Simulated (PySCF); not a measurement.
The cost of calculations on C5H6O2

C5H6O2 (SMILES CC1=CCOC1=O) has 13 atoms, and is taken here as neutral and with spin multiplicity 1. An NMR calculation at the PBE0/pcSseg-1 level (149 basis functions) took 14 s in PySCF, on 1 thread of an Arm Neoverse V1. Every run below took under a minute.

Neighbour distances: C–O 1.20 to 1.41 Å, C–C 1.33 to 1.49 Å, C–H 1.07 to 1.10 Å. NMR calculations with field gradients, run with PySCF 2.14.0 (with in-house routines). Settings: density fitting.

Method  Basis                     Mean C shielding (ppm)  Mean H shielding (ppm)  HOMO–LUMO gap (eV)  Wall time  Hardware                   Notes
PBE0    pcSseg-1 (149 functions)  75.7                    27.86                   6.81                14 s       1 thread, Arm Neoverse V1
X3LYP   pcseg-1 (128 functions)   82.6                    28.09                   6.50                25 s       1 thread, Arm Neoverse N1  also fields on a grid

No ratio is drawn from the two times, since the runs differ in hardware and settings.

Each time is the wall time of a single run on a shared host, where other jobs can slow it. The results hold for the settings shown, and need not be converged.
